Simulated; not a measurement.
# The cost of calculations on C3H6BNO2

C3H6BNO2 (SMILES CCOB(O)C#N) has 13 atoms, and is taken here as neutral and with spin multiplicity 1. A run at the CCSD(T)/def2-SVP level (128 basis functions) needed 28 s, on 2 threads of an Intel Xeon at 2.7 GHz. Every run below took under a minute.

Neighbour distances include: C–O 1.43 Å, C–N 1.16 Å, B–O 1.34 to 1.35 Å, C–C 1.51 Å. Single points, computed with an electronic-structure code. Hardware for each run: 2 threads of an Intel Xeon at 2.7 GHz.
- MP2 (def2-TZVPP, 301 functions; 7 frozen orbitals): 11 s; energy −347.45859 hartree, correlation energy −1.24831 hartree
- CCSD(T) (def2-SVP, 128 functions; 7 frozen orbitals): 28 s; energy −346.89115 hartree, correlation energy −1.08665 hartree

No ratio is drawn from the two times, since the runs differ in settings.

Another geometry was used too. Neighbour distances include: C–O 1.41 Å, C–N 1.15 Å, B–O 1.35 Å, C–C 1.53 Å. Single point, run with an electronic-structure code. Settings: def2-SVP (128 functions); no search from other starts. r²SCAN-D4 took 2.1 s on 2 threads of an Intel Xeon at 2.7 GHz. Result: energy −347.61692 hartree.

The CCSD(T)/def2-SVP run was launched with `dft run input.yaml --threads 2 --pin off --max-ram 4350MiB --events-out events.jsonl --progress --plain --runs-dir runs`.

Times are wall-clock times, each measured once on a host shared with other jobs, which makes it rough. The program was a development build of December 2026, and later builds may differ in speed. Unless noted, its times include a search for a lower state from other starts. The results hold for the settings shown, and need not be converged.
